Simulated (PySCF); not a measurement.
# How long does B3LYP take for Hg2I4?

Hg2I4 has 6 atoms, and is taken here as neutral and with spin multiplicity 1. A run at the B3LYP level (168 basis functions) finished in 13 s in PySCF, on 4 threads of an Arm Neoverse V2, building on an earlier run. Every run below took under a minute.

Neighbour distances: Hg–I 2.67 to 2.91 Å. Single points with forces, computed with PySCF 2.14.0. Settings: Hg def2-SVP with ECP60, I def2-SVP with ECP28 (168 functions); density fitting; started from an earlier run. Hardware for each run: 4 threads of an Arm Neoverse V2.

| Method | Energy (hartree) | HOMO–LUMO gap (eV) | Wall time |
| --- | --- | --- | --- |
| r²SCAN | −1498.54042 | 2.51 | 11 s |
| B3LYP | −1498.41597 | 3.56 | 13 s |
| CAM-B3LYP | −1497.85045 | 6.06 | 19 s |
| PBE0 | −1497.98321 | 3.96 | 13 s |

No ratio to r²SCAN is drawn for B3LYP, CAM-B3LYP or PBE0, because of a start from an earlier run.

The B3LYP run was launched with `OMP_NUM_THREADS=4 python run.py`.

Each time is the wall time of a single run on a shared host, where other jobs can slow it. Results belong to these settings; their convergence is not shown here.
